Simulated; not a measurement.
# Timings for C5H6N2Si: r²SCAN, CCSD(T) and more

C5H6N2Si (SMILES N#Cc1c[nH]cc1[SiH3]) has 14 atoms, and is taken here as neutral and with spin multiplicity 1. A run at the CCSD(T)/def2-SVP level (146 basis functions) needed 82 s, on 2 threads of an Intel Xeon at 2.5 GHz (Skylake/Cascade Lake).

Neighbour distances include: Si–C 1.87 Å, C–N 1.16 to 1.37 Å, C–C 1.38 to 1.45 Å, Si–H 1.49 Å. Single points, run with an electronic-structure code. Each one ran with 2 threads of an Intel Xeon at 2.5 GHz (Skylake/Cascade Lake).
- MP2 (def2-TZVPP, 343 functions; 12 frozen orbitals): 41 s; energy −592.06261 hartree, correlation energy −1.29356 hartree
- CCSD(T) (def2-SVP, 146 functions; 12 frozen orbitals): 82 s; energy −591.48444 hartree, correlation energy −1.15418 hartree

No ratio is drawn from the two times, since the runs differ in settings.

Another geometry was used too. Neighbour distances include: Si–C 1.87 Å, C–N 1.15 to 1.36 Å, C–C 1.37 to 1.43 Å, Si–H 1.46 to 1.47 Å. Single point, run with an electronic-structure code. Settings: def2-SVP (146 functions); no search from other starts. r²SCAN-D4 took 6.0 s on 2 threads of an Intel Xeon at 2.5 GHz (Skylake/Cascade Lake). Result: energy −592.60144 hartree, HOMO–LUMO gap 5.03 eV.

The CCSD(T)/def2-SVP run was launched with `dft run input.yaml --threads 2 --pin off --max-ram 5220MiB --events-out events.jsonl --progress --plain --runs-dir runs`.

Times are wall-clock times, each measured once on a shared host, where other jobs can slow it. The times of the program are those of a development build of December 2026. Unless noted, its times include a search for a lower state from other starts. The results hold for the settings shown, and need not be converged.
